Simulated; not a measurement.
# Timings for C5H7FN2Si: r²SCAN, CCSD(T) and more

C5H7FN2Si (SMILES N#CC1CN=CC1[SiH2]F) has 16 atoms, and is taken here as neutral and with spin multiplicity 1. A run at the CCSD(T)/def2-SVP level (165 basis functions) took 70 s, on 4 threads of an Arm Neoverse V1.

Neighbour distances include: Si–F 1.63 Å, Si–C 1.91 Å, C–N 1.16 to 1.46 Å, C–C 1.46 to 1.57 Å. Single points, computed with an electronic-structure code. Hardware for each run: 4 threads of an Arm Neoverse V1.
- MP2 (def2-TZVPP, 388 functions; 13 frozen orbitals): 19 s; energy −692.44692 hartree, correlation energy −1.55412 hartree
- CCSD(T) (def2-SVP, 165 functions; 13 frozen orbitals): 70 s; energy −691.67545 hartree, correlation energy −1.35962 hartree

No ratio is drawn from the two times, since the runs differ in settings.

Another geometry was used too. Neighbour distances include: Si–F 1.61 Å, Si–C 1.92 Å, C–N 1.14 to 1.44 Å, C–C 1.43 to 1.56 Å. Single point, computed with an electronic-structure code. Settings: def2-SVP (165 functions); no search from other starts. r²SCAN-D4 took 2.7 s on 4 threads of an Arm Neoverse V1. Result: energy −692.96075 hartree.

The CCSD(T)/def2-SVP run was launched with `dft run input.yaml --threads 4 --pin off --max-ram 7830MiB --events-out events.jsonl --progress --plain --runs-dir runs`.

Each time is the wall time of a single run on a shared host, where other jobs can slow it. The program was a development build of December 2026, and later builds may differ in speed. Unless noted, its times include a search for a lower state from other starts. Results belong to these settings; their convergence is not shown here.
